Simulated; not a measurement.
# What r²SCAN and CCSD(T) cost for C2H10P2Si2

C2H10P2Si2 (SMILES [SiH3]C=C[SiH](P)P) has 16 atoms, and is taken here as neutral and with spin multiplicity 1. A run at the CCSD(T)/def2-SVP level (150 basis functions) needed 15 s, on 4 threads of an Intel Xeon Platinum 8259CL (Cascade Lake). Every run below took under a minute.

Neighbour distances include: Si–P 2.29 Å, Si–C 1.89 Å, C–C 1.36 Å, P–H 1.44 Å. Single points, computed with an electronic-structure code. Hardware for each run: 4 threads of an Intel Xeon Platinum 8259CL (Cascade Lake).

| Method | Basis | Energy (hartree) | Correlation energy (hartree) | Wall time | Notes |
| --- | --- | --- | --- | --- | --- |
| MP2 | def2-TZVPP (370 functions) | −1341.83989 | −0.89100 | 14 s | 22 frozen orbitals |
| CCSD(T) | def2-SVP (150 functions) | −1341.25835 | −0.83672 | 15 s | 22 frozen orbitals |

No cost ratio is given, since the runs differ in settings.

Another geometry was used too. Neighbour distances include: Si–P 2.26 Å, Si–C 1.89 Å, C–C 1.33 Å, P–H 1.38 Å. Single point, computed with an electronic-structure code. Settings: def2-SVP (150 functions); no search from other starts. r²SCAN-D4 took 2.0 s on 4 threads of an Intel Xeon Platinum 8259CL (Cascade Lake). Result: energy −1343.28556 hartree.

The CCSD(T)/def2-SVP run was launched with `dft run input.yaml --threads 4 --pin off --max-ram 7830MiB --events-out events.jsonl --progress --plain --runs-dir runs`.

Times are wall-clock times, each measured once on a shared host, where other jobs can slow it. The times of the program are those of a development build of December 2026. Unless noted, its times include a search for a lower state from other starts. Results belong to these settings; their convergence is not shown here.
